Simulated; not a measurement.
How long does PBE0 take for Ga2P2?

Ga2P2 has 4 atoms, and is taken here as neutral and with spin multiplicity 3, which need not be its ground state. A run at the PBE0-D4/def2-TZVPD level (194 basis functions) took 9.0 s, on 4 threads of an Arm Neoverse V2. Every run below took under a minute.

Neighbour distances: Ga–Ga 2.76 Å, Ga–P 2.32 Å. Single points, run with an electronic-structure code. Settings: def2-TZVPD (194 functions); unrestricted; no search from other starts. Each one ran with 4 threads of an Arm Neoverse V2.

Method     Energy (hartree)  Wall time  Notes
PBE-D4     −4531.55317       5.0 s      started from an earlier run
r²SCAN-D4  −4532.35999       12 s       started from an earlier run
PBE0-D4    −4531.67084       9.0 s

No ratio to PBE-D4 is drawn for r²SCAN-D4 or PBE0-D4, because of different settings or a start from an earlier run.

The PBE0-D4 run was launched with:
    dft run in.yaml --threads 4 --pin off --events-out ev --progress --plain --max-ram 4787MiB

Times are wall-clock times, each measured once on a host shared with other jobs, which makes it rough. The times of the program are those of a development build of December 2026. The results hold for the settings shown, and need not be converged.
